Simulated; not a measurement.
# The cost of calculations on EuVO4

The system is a crystal of composition EuVO4. A run at the r²SCAN level (12 atoms, 5×5×5 k mesh) finished in 1.8 min, on 4 threads of an Arm Neoverse V2.

Cell: 12 atoms, space group I4_1/amd, edges of 6.000 Å, angles of 106.3°, 106.3° and 116.1°, 13.72 Å³ per atom. Single points with forces, stress and field gradients, computed with an electronic-structure code. Settings: a 5×5×5 k mesh; spin-polarised. Hardware for each run: 4 threads of an Arm Neoverse V2.

| Method | Basis | Gap (eV) | Pressure (GPa) | Largest force (eV/Å) | Net moment (μB) | Wall time | Notes |
| --- | --- | --- | --- | --- | --- | --- | --- |
| LDA+U | PAW (an earlier set), 420 eV | 1.71 | −4.5 | 0.193 | 12.00 | 50 s | U = 6 eV on Eu; also populations |
| PBEsol | PAW with unfrozen cores, 600 eV | none | 0.4 | 0.041 | 12.00 | 12 min |  |
| r²SCAN | PAW (an earlier set), 500 eV | 0.58 | 1.3 | 0.205 | 12.00 | 1.8 min | also populations and fields on a grid |

No ratio to LDA+U is drawn for r²SCAN, since the runs differ in settings.

The r²SCAN run was launched with `dft run input.yaml --threads 4 --pin off --max-ram 10240MiB --backend cpu --events-out ev --progress --plain --runs-dir out`.

Each time is the wall time of a single run on a shared host, where other jobs can slow it. The times of the program are those of a development build of December 2026. With spin, its times can include a search for a lower state. Gaps are read on the k mesh, which can miss the band edges. Some runs may not have reached the lowest state. The results hold for the settings shown, and need not be converged.
